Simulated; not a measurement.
# How long does CCSD(T) take for BSi3H9S?

BSi3H9S (SMILES [H][S+]=[SiH][BH2-][SiH2][SiH3]) has 14 atoms, and is taken here as neutral and with spin multiplicity 1. A run at the CCSD(T)/def2-SVP level (131 basis functions) finished in 8.1 s, on 2 threads of an Intel Xeon 6975P-C (Granite Rapids). Every run below took under a minute.

Neighbour distances include: Si–S 2.12 Å, Si–Si 2.36 Å, B–Si 1.90 to 2.11 Å, S–H 1.35 Å. Single points, computed with an electronic-structure code. Hardware for each run: 2 threads of an Intel Xeon 6975P-C (Granite Rapids).
- MP2 (def2-TZVPP, 325 functions; 21 frozen orbitals): 11 s; energy −1294.95469 hartree, correlation energy −0.68377 hartree
- CCSD(T) (def2-SVP, 131 functions; 21 frozen orbitals): 8.1 s; energy −1294.44748 hartree, correlation energy −0.64994 hartree

No cost ratio is given, since the runs differ in settings.

The CCSD(T)/def2-SVP run was launched with `dft run input.yaml --threads 2 --pin off --max-ram 5220MiB --events-out events.jsonl --progress --plain --runs-dir runs`.

Times are wall-clock times, each measured once on a shared host, where other jobs can slow it. The program was a development build of December 2026, and later builds may differ in speed. Unless noted, its times include a search for a lower state from other starts. The results hold for the settings shown, and need not be converged.
